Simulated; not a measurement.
# How long does CCSD(T) take for C5H4FOS?

C5H4FOS (SMILES Oc1cc(F)cc[s+]1) has 12 atoms, and is taken here with a charge of +1 and with spin multiplicity 1. A run at the CCSD(T)/def2-SVP level (136 basis functions) finished in 27 s, on 4 threads of an Arm Neoverse V1. Every run below took under a minute.

Neighbour distances include: C–S 1.72 to 1.75 Å, C–F 1.31 Å, C–O 1.32 Å, C–C 1.37 to 1.42 Å. Single points, computed with an electronic-structure code. Hardware for each run: 4 threads of an Arm Neoverse V1.

| Method | Basis | Energy (hartree) | Correlation energy (hartree) | Wall time | Notes |
| --- | --- | --- | --- | --- | --- |
| MP2 | def2-TZVPP (315 functions) | −764.80433 | −1.41400 | 9.0 s | 12 frozen orbitals |
| CCSD(T) | def2-SVP (136 functions) | −764.03003 | −1.21610 | 27 s | 12 frozen orbitals |

No ratio is drawn from the two times, since the runs differ in settings.

Another geometry was used too. Neighbour distances include: C–S 1.71 to 1.73 Å, C–F 1.31 Å, C–O 1.30 Å, C–C 1.36 to 1.41 Å. Single point, computed with an electronic-structure code. Settings: def2-SVP (136 functions); no search from other starts. r²SCAN-D4 took 2.2 s on 4 threads of an Arm Neoverse V1. Result: energy −765.30550 hartree.

The CCSD(T)/def2-SVP run was launched with `dft run input.yaml --threads 4 --pin off --max-ram 7830MiB --events-out events.jsonl --progress --plain --runs-dir runs`.

Times are wall-clock times, each measured once on a shared host, where other jobs can slow it. The times of the program are those of a development build of December 2026. Unless noted, its times include a search for a lower state from other starts. Results belong to these settings; their convergence is not shown here.
